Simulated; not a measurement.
What PBE and CCSDT(Q) cost for CHGeN

CHGeN has 4 atoms, and is taken here with a charge of +1 and with spin multiplicity 4, which need not be its ground state. A run at the CCSDT(Q)/cc-pVDZ level (60 basis functions) needed 4.7 min, on 1 thread of an Intel Xeon at 2.5 GHz. Every run below took under five minutes.

Neighbour distances: Ge–C 1.88 Å, C–N 1.16 Å, Ge–H 1.54 Å. Single points, computed with an electronic-structure code. Hardware for each run: 1 thread of an Intel Xeon at 2.5 GHz.

Method               Basis                   Energy (hartree)  Correlation energy (hartree)  Wall time  Notes
PBE                  cc-pVDZ (60 functions)  −2169.45977       –                             15 s       unrestricted
r²SCAN               cc-pVDZ (60 functions)  −2169.82162       –                             40 s       unrestricted
HF                   cc-pVDZ (60 functions)  −2167.77320       –                             69 s       unrestricted
B3LYP                cc-pVDZ (60 functions)  −2169.92262       –                             27 s       unrestricted
PBE0                 cc-pVDZ (60 functions)  −2169.50770       –                             23 s       unrestricted
ωB97M-V              cc-pVDZ (60 functions)  −2169.73638       –                             55 s       unrestricted
PBE-QIDH             cc-pVDZ (60 functions)  −2169.07850       –                             34 s       16 frozen orbitals; unrestricted
RPA@PBE              cc-pVDZ (60 functions)  −2168.22871       −0.54089                      24 s       16 frozen orbitals; unrestricted
FIC-NEVPT4(SD)(9,8)  STO-3G (29 functions)   −2143.23529       –                             17 s       frozen core; restricted open-shell
BCCD(T)              cc-pVDZ (60 functions)  −2168.08624       −0.31889                      1.8 min    16 frozen orbitals; restricted open-shell
CCSDT(Q)             cc-pVDZ (60 functions)  −2168.08908       −0.32172                      4.7 min    16 frozen orbitals; restricted open-shell

No ratio to PBE/cc-pVDZ is drawn for the higher levels, because of different settings or searches for a lower state. Some correlated runs don't start from the lowest Hartree–Fock determinant. A busy host probably lengthened the run of HF/cc-pVDZ.

The CCSDT(Q)/cc-pVDZ run was launched with:
    dft run in.yaml --threads 1 --pin off --events-out ev --progress --plain --max-ram 2393MiB

Times are wall-clock times, each measured once on a host shared with other jobs, which makes it rough. The program was a development build of December 2026, and later builds may differ in speed. Unless noted, its times include a search for a lower state from other starts. Results belong to these settings; their convergence is not shown here.
